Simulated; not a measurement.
# CuSi12N16 at 4 levels of theory: results, times and hardware

The system is a supercell of composition CuSi12N16. A run at the HSE06 level (29 atoms, 1×1×1 shifted k mesh) finished in 9.3 s, on one NVIDIA H100 GPU and 2 threads of an AMD EPYC 7R13 (Zen 3). Every run below took under ten seconds.

Cell: 29 atoms, edges of 7.664, 7.664 and 5.853 Å, angles of 90°, 90° and 120°, 10.27 Å³ per atom. Single points with forces, run with an electronic-structure code. Settings: a 1×1×1 shifted k mesh; spin-polarised; total moment held. Each one ran with one NVIDIA H100 GPU and 2 threads of an AMD EPYC 7R13 (Zen 3).
- LDA (plane waves to 420 eV with PAW): 5.0 s; gap 0.30 eV, largest force 0.139 eV/Å, net moment 1.00 μB
- PBEsol (plane waves to 420 eV with PAW): 4.4 s; gap 0.43 eV, largest force 0.057 eV/Å, net moment 1.00 μB
- r²SCAN (plane waves to 500 eV with PAW): 6.0 s; gap 0.80 eV, largest force 0.113 eV/Å, net moment 1.00 μB
- HSE06 (plane waves to 420 eV with PAW): 9.3 s; gap 1.41 eV, largest force 0.173 eV/Å, net moment 1.00 μB

No ratio to LDA is drawn for r²SCAN or HSE06, because of different settings or searches for a lower state. The gap is 1.11 eV wider with HSE06 than with LDA. At one k point in this cell, the results of HSE06 may be off.

Times are wall-clock times, each measured once on a shared host, where other jobs can slow it. Other jobs may have used the GPU too. The times of the program are those of a development build of December 2026. With spin, its times can include a search for a lower state. Gaps lie between the cell's highest filled and lowest empty level on the k mesh. The 1×1×1 mesh is coarse, and a denser one would cost more. Results belong to these settings; their convergence is not shown here.
